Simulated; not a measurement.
Timings for Hf8O15: PBE, HSE06 and more

The system is a supercell of composition Hf8O15 with a charge of +1 per cell. A run at the HSE06 level (23 atoms, 1×1×1 shifted k mesh) took 32 s, on one NVIDIA H100 GPU and 2 threads of an AMD EPYC 7R13 (Zen 3), building on an earlier run.

Cell: 23 atoms, edges of 7.192, 7.352 and 7.330 Å, angles of 58.7°, 60.8° and 60.5°, 11.91 Å³ per atom. Single points with forces, run with an electronic-structure code. Settings: a 1×1×1 shifted k mesh; spin-polarised; total moment held. Each one ran with one NVIDIA H100 GPU and 2 threads of an AMD EPYC 7R13 (Zen 3).

Method  Basis                         Gap (eV)  Largest force (eV/Å)  Net moment (μB)  Wall time  Notes
PBE     PAW (an earlier set), 550 eV  1.10      0.012                 1.00             2.8 s
r²SCAN  PAW (an earlier set), 500 eV  1.43      0.204                 1.00             9.5 s
HSE06   PAW (an earlier set), 420 eV  2.08      0.333                 1.00             32 s       started from an earlier run; also populations, field gradients and analysis of states

No ratio to PBE is drawn for r²SCAN or HSE06, since the runs differ in settings. At one k point in this cell, the results of HSE06 may be off. A busy host probably lengthened the runs of PBE and r²SCAN.

Times are wall-clock times, each measured once on a host shared with other jobs, which makes it rough. Other jobs may have used the GPU too. The times of the program are those of a development build of December 2026. With spin, its times can include a search for a lower state. Gaps lie between the cell's highest filled and lowest empty level on the k mesh. The 1×1×1 mesh is coarse, and a denser one would cost more. Results belong to these settings; their convergence is not shown here.
